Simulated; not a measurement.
# How long does PBE0 take for Si4F2?

Si4F2 has 6 atoms, and is taken here as neutral and with spin multiplicity 3, which need not be its ground state. A run at the PBE0-D4/def2-TZVP level (210 basis functions) took 25 s, on 4 threads of an Arm Neoverse V1. Every run below took under a minute.

Neighbour distances: Si–Si 2.22 to 2.39 Å, Si–F 1.62 to 1.65 Å. Single points, run with an electronic-structure code. Settings: def2-TZVP (210 functions); unrestricted; no search from other starts. Each one ran with 4 threads of an Arm Neoverse V1.

| Method | Energy (hartree) | Wall time | Notes |
| --- | --- | --- | --- |
| PBE-D4 | −1356.99526 | 9.5 s | started from an earlier run |
| r²SCAN-D4 | −1357.55825 | 28 s | started from an earlier run |
| PBE0-D4 | −1357.07243 | 25 s |  |

No ratio to PBE-D4 is drawn for r²SCAN-D4 or PBE0-D4, because of different settings or a start from an earlier run.

The PBE0-D4 run was launched with `dft run in.yaml --threads 4 --pin off --events-out ev --progress --plain --max-ram 4787MiB`.

Each time is the wall time of a single run on a host shared with other jobs, which makes it rough. The program was a development build of December 2026, and later builds may differ in speed. Results belong to these settings; their convergence is not shown here.
